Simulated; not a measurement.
# SnGeSiH4: results and run times by method

SnGeSiH4 (SMILES [SiH3][Ge]#[SnH]) has 7 atoms, and is taken here as neutral and with spin multiplicity 1. A run at the r²SCAN-D4/def2-SVP level (96 basis functions) took 1.7 s, on 2 threads of an Intel Xeon Platinum 8259CL (Cascade Lake).

Neighbour distances: Sn–Ge 2.40 Å, Ge–Si 2.38 Å, Sn–H 1.95 Å, Si–H 1.47 Å. Single points, run with an electronic-structure code. Each one ran with 2 threads of an Intel Xeon Platinum 8259CL (Cascade Lake).
- r²SCAN-D4 (def2-SVP, 96 functions; no search from other starts; core potential): 1.7 s; energy −2582.85590 hartree, HOMO–LUMO gap 1.80 eV
- HF (STO-3G, 58 functions): 1.2 s; energy −8302.86805 hartree

No cost ratio is given, since the runs differ in settings.

The r²SCAN-D4/def2-SVP run was launched with `dft run input.yaml --threads 2 --pin off --max-ram 4350MiB --events-out events.jsonl --progress --plain --runs-dir runs`.

Times are wall-clock times, each measured once on a shared host, where other jobs can slow it. The program was a development build of December 2026, and later builds may differ in speed. Unless noted, its times include a search for a lower state from other starts. The results hold for the settings shown, and need not be converged.
